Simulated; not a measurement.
What PBE and CCSD(T) cost for C3H11NSn

C3H11NSn has 16 atoms, and is taken here with a charge of +1 and with spin multiplicity 2. A run at the CCSD(T)/def2-SVP level (137 basis functions) finished in 2.1 min, on 4 threads of an Arm Neoverse V2, building on an earlier run. Every run below took under five minutes.

Neighbour distances: Sn–N 2.06 Å, Sn–C 2.15 to 2.16 Å, N–H 1.02 Å, C–H 1.10 Å. Single points, run with an electronic-structure code. Settings: unrestricted; no search from other starts; core potential. Hardware for each run: 4 threads of an Arm Neoverse V2.

Method   Basis                      Energy (hartree)  Correlation energy (hartree)  Wall time  Notes
PBE-D4   def2-TZVP (240 functions)  −389.52171        –                             5.0 s      started from an earlier run
PBE0-D4  def2-TZVP (240 functions)  −389.55046        –                             7.5 s
ωB97M-V  def2-TZVP (240 functions)  −389.58745        –                             22 s       started from an earlier run
CCSD(T)  def2-SVP (137 functions)   −388.17838        −0.78860                      2.1 min    8 frozen orbitals; started from an earlier run

No ratio to PBE-D4/def2-TZVP is drawn for PBE0-D4/def2-TZVP, ωB97M-V/def2-TZVP or CCSD(T)/def2-SVP, because of different settings or a start from an earlier run.

The CCSD(T)/def2-SVP run was launched with:
    dft run in.yaml --threads 4 --pin off --events-out ev --progress --plain --max-ram 8704MiB

Times are wall-clock times, each measured once on a shared host, where other jobs can slow it. The program was a development build of December 2026, and later builds may differ in speed. Results belong to these settings; their convergence is not shown here.
